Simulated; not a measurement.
# The cost of calculations on C2H6BClMg

C2H6BClMg has 11 atoms, and is taken here as neutral and with spin multiplicity 1. A run at the r²SCAN-D4/def2-SVP level (108 basis functions) finished in 2.5 s, on 2 threads of an Arm Neoverse V1.

Neighbour distances include: Mg–Cl 2.12 Å, Mg–C 2.49 to 2.61 Å, Mg–B 2.26 Å, C–C 1.33 Å. Single points, run with an electronic-structure code. Each run used 2 threads of an Arm Neoverse V1.
- r²SCAN-D4 (def2-SVP, 108 functions; no search from other starts): 2.5 s; energy −764.59291 hartree
- HF (STO-3G, 39 functions): 0.16 s; energy −754.46308 hartree

No cost ratio is given, since the runs differ in settings.

The r²SCAN-D4/def2-SVP run was launched with `dft run input.yaml --threads 2 --pin off --max-ram 4350MiB --events-out events.jsonl --progress --plain --runs-dir runs`.

Each time is the wall time of a single run on a host shared with other jobs, which makes it rough. The program was a development build of December 2026, and later builds may differ in speed. Unless noted, its times include a search for a lower state from other starts. Results belong to these settings; their convergence is not shown here.
